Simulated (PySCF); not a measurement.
C3H2N3OPr at 2 levels of theory: results, times and hardware

C3H2N3OPr has 10 atoms, and is taken here as neutral and with spin multiplicity 1. A run at the B3LYP level (141 basis functions) needed 18 s in PySCF, on 4 threads of an Intel Xeon at 2.5 GHz (Skylake/Cascade Lake), building on an earlier run.

Neighbour distances: Pr–O 2.47 Å, Pr–N 2.31 to 2.33 Å, C–N 1.19 Å, O–H 0.97 Å. Single points with forces, run with PySCF 2.14.0. Settings: Pr lcecp-1-SVP with ECP48, N def2-SVP, C def2-SVP, O def2-SVP, H def2-SVP (141 functions); density fitting; 2 f electrons in the core, outside the multiplicity; started from an earlier run. Hardware for each run: 4 threads of an Intel Xeon at 2.5 GHz (Skylake/Cascade Lake).

Method  Energy (hartree)  HOMO–LUMO gap (eV)  Dipole (D)  Wall time
revPBE  −387.59600        3.60                4.39        18 s
B3LYP   −387.67205        5.44                4.42        18 s

No ratio is drawn from the two times, because of a start from an earlier run.

The B3LYP run was launched with:
    OMP_NUM_THREADS=4 python run.py

Each time is the wall time of a single run on a shared host, where other jobs can slow it. Results belong to these settings; their convergence is not shown here.
